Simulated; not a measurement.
# The cost of calculations on C4H12BN

C4H12BN (SMILES BN(CC)CC) has 18 atoms, and is taken here as neutral and with spin multiplicity 1. A run at the CCSD(T)/def2-SVP level (144 basis functions) finished in 14 s, on 4 threads of an Intel Xeon Platinum 8375C (Ice Lake). Every run below took under a minute.

Neighbour distances include: C–N 1.45 to 1.46 Å, B–N 1.38 Å, C–C 1.52 Å, C–H 1.09 to 1.10 Å. Single points, computed with an electronic-structure code. Each one ran with 4 threads of an Intel Xeon Platinum 8375C (Ice Lake).

| Method | Basis | Energy (hartree) | Correlation energy (hartree) | HOMO–LUMO gap (eV) | Dipole (D) | Wall time | Notes |
| --- | --- | --- | --- | --- | --- | --- | --- |
| BLYP-D4 | def2-TZVPP (354 functions) | −239.25559 | – | 5.27 | – | 2.9 s |  |
| revPBE-D4 | def2-TZVPP (354 functions) | −239.32582 | – | 5.32 | – | 2.9 s |  |
| B97M-V | def2-TZVPP (354 functions) | −239.36877 | – | 5.80 | – | 9.5 s |  |
| r²SCAN-D4 | def2-TZVPP (354 functions) | −239.21297 | – | 5.83 | 2.10 | 5.5 s | also forces |
| HSE06-D4 | def2-TZVPP (354 functions) | −239.05705 | – | 6.64 | – | 4.3 s |  |
| PBE0-D4 | def2-TZVPP (354 functions) | −239.07323 | – | 7.42 | – | 3.9 s |  |
| r²SCAN0-D4 | def2-TZVPP (354 functions) | −239.19580 | – | 7.78 | – | 5.5 s |  |
| B2PLYP | def2-TZVPP (354 functions) | −239.13585 | – | – | – | 8.5 s | 6 frozen orbitals |
| MP2 | def2-TZVPP (354 functions) | −238.72869 | −1.02492 | – | – | 6.0 s | 6 frozen orbitals |
| RPA@PBE | def2-TZVPP (354 functions) | −239.38154 | −1.73637 | – | – | 8.5 s | 6 frozen orbitals |
| CCSD(T) | def2-SVP (144 functions) | −238.39000 | −0.94492 | – | – | 14 s | 6 frozen orbitals |

At the same numerical settings on the same kind of machine, B2PLYP/def2-TZVPP took about 3.0 times as long as BLYP-D4/def2-TZVPP, MP2/def2-TZVPP about 2.1 times and RPA@PBE/def2-TZVPP about 3.0 times. No ratio to BLYP-D4/def2-TZVPP is drawn for r²SCAN-D4/def2-TZVPP or CCSD(T)/def2-SVP, since the runs differ in settings.

The CCSD(T)/def2-SVP run was launched with `dft run in.yaml --threads 4 --pin off --events-out ev --progress --plain --max-ram 11315MiB`.

Each time is the wall time of a single run on a shared host, where other jobs can slow it. The times of the program are those of a development build of December 2026. Unless noted, its times include a search for a lower state from other starts. Results belong to these settings; their convergence is not shown here.
